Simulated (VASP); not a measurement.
# The cost of calculations on ScIn2Sb3

The system is a crystal of composition ScIn2Sb3. A run at the r²SCAN level (6 atoms, 8×8×8 k mesh) finished in 60 min in VASP, with 1 MPI rank on an Intel Xeon.

Cell: 6 atoms, space group Cmmm, edges of 9.164, 9.164 and 4.584 Å, angles of 90°, 90° and 154°, 28.09 Å³ per atom. Single points with forces, stress and fields on a grid, computed with VASP 6.6.1. Settings: an 8×8×8 k mesh; no spin polarisation.

| Method | Basis | Gap (eV) | Pressure (GPa) | Largest force (eV/Å) | Wall time | Hardware |
| --- | --- | --- | --- | --- | --- | --- |
| PBE | PAW (In_d, Sb, Sc_sv), 500 eV | none | 0.0 | 0.014 | 19 min | 1 MPI rank, AMD EPYC (Zen 5) |
| r²SCAN | PAW (In_d, Sb, Sc_sv), 550 eV | none | −0.7 | 0.083 | 60 min | 1 MPI rank, Intel Xeon |

No cost ratio is given, since the runs differ in hardware and settings. The time of r²SCAN includes a first step with PBE, which took 16 min.

Each step of the r²SCAN run was launched with `mpirun -np 1 vasp_std > vasp.out`.

Each time is the wall time of a single run on a shared host, where other jobs can slow it. The results hold for the settings shown, and need not be converged.
